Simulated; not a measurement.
# Timings for B2H3: PBE, CCSD(T) and more

B2H3 has 5 atoms, and is taken here with a charge of −1 and with spin multiplicity 1. A run at the CCSD(T)/def2-TZVPD level (101 basis functions) took 0.90 s, on 4 threads of an Arm Neoverse V2, building on an earlier run. Every run below took under ten seconds.

Neighbour distances: B–B 1.56 Å, B–H 1.18 to 1.20 Å. Single points, run with an electronic-structure code. Settings: def2-TZVPD (101 functions). Each one ran with 4 threads of an Arm Neoverse V2.

| Method | Energy (hartree) | Correlation energy (hartree) | HOMO–LUMO gap (eV) | Wall time | Notes |
| --- | --- | --- | --- | --- | --- |
| PBE-D4 | −51.35067 | – | 1.41 | 0.35 s | no search from other starts; started from an earlier run |
| r²SCAN-D4 | −51.40142 | – | 1.89 | 0.70 s | no search from other starts; started from an earlier run |
| PBE0-D4 | −51.36296 | – | 2.89 | 0.35 s |  |
| CCSD(T) | −51.28936 | −0.26273 | – | 0.90 s | 2 frozen orbitals; no search from other starts; started from an earlier run |

No ratio to PBE-D4 is drawn for r²SCAN-D4, PBE0-D4 or CCSD(T), because of different settings or a start from an earlier run. The highest filled level lies above zero in at least one run, where the extra charge is then held only by the finite basis.

The CCSD(T) run was launched with `dft run in.yaml --threads 4 --pin off --events-out ev --progress --plain --max-ram 3916MiB`.

Times are wall-clock times, each measured once on a host shared with other jobs, which makes it rough. The times of the program are those of a development build of December 2026. Unless noted, its times include a search for a lower state from other starts. The results hold for the settings shown, and need not be converged.
